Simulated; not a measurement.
Timings for Hf3SnSe8: PBE, r²SCAN and more

The system is a crystal of composition Hf3SnSe8. A run at the r²SCAN level (12 atoms, 6×6×6 k mesh) needed 3.7 min, on 4 threads of an Arm Neoverse V1.

Cell: 12 atoms, space group P-3m1, edges of 7.620, 7.620 and 7.148 Å, angles of 90°, 90° and 120°, 29.95 Å³ per atom. Single points with forces and stress, run with an electronic-structure code. Settings: no spin polarisation. Each one ran with 4 threads of an Arm Neoverse V1.

Method  Basis        k mesh  Gap (eV)  Pressure (GPa)  Largest force (eV/Å)  Wall time  Notes
PBE     PAW, 420 eV  3×3×4   none      0.0             0.028                 8.0 s
PBEsol  PAW, 420 eV  6×6×6   none      −2.5            0.289                 2.1 min    also bands on a path, DOS, populations and fields on a grid
r²SCAN  PAW, 500 eV  6×6×6   none      −1.3            0.248                 3.7 min    also bands on a path, DOS, populations and fields on a grid

No ratio to PBE is drawn for r²SCAN, since the runs differ in settings.

The r²SCAN run was launched with:
    dft run input.yaml --threads 4 --pin off --max-ram 8192MiB --backend cpu --events-out ev --progress --plain --runs-dir out

Each time is the wall time of a single run on a host shared with other jobs, which makes it rough. The times of the program are those of a development build of December 2026. The results hold for the settings shown, and need not be converged.
